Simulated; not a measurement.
# AlH4Br at 2 levels of theory: results, times and hardware

AlH4Br has 6 atoms, and is taken here as neutral and with spin multiplicity 1. A geometry optimisation at the PBE0-D4/def2-SVP level (70 basis functions) finished in 39 s, on 1 thread of an Arm Neoverse V1. Every run below took under a minute.

Neighbour distances at the start: Br–H 1.51 Å, Al–H 1.57 to 1.58 Å. No bond of normal length joins AlH3 and HBr, which come within 1.86 Å. Geometry optimisation, run with an electronic-structure code. Settings: def2-SVP (70 functions). PBE0-D4 took 39 s on 1 thread of an Arm Neoverse V1. Result: energy −2818.19830 hartree, dipole 1.84 D.

Neighbour distances at the start: Br–H 1.51 Å, Al–H 1.57 to 1.58 Å. No bond of normal length joins AlH3 and HBr, which come within 1.86 Å. Geometry optimisation, computed with an electronic-structure code. Settings: def2-SVP (70 functions). B3LYP-D4 took 20 s on 1 thread of an Arm Neoverse V2. Result: energy −2818.63044 hartree, dipole 2.64 D.

The PBE0-D4 run was launched with `dft run input.yaml --threads 1 --pin off --max-ram 2048MiB --backend cpu --events-out ev --progress --plain --runs-dir out`.

Times are wall-clock times, each measured once on a host shared with other jobs, which makes it rough. The program was a development build of December 2026, and later builds may differ in speed. Unless noted, its times include a search for a lower state from other starts. Results belong to these settings; their convergence is not shown here.
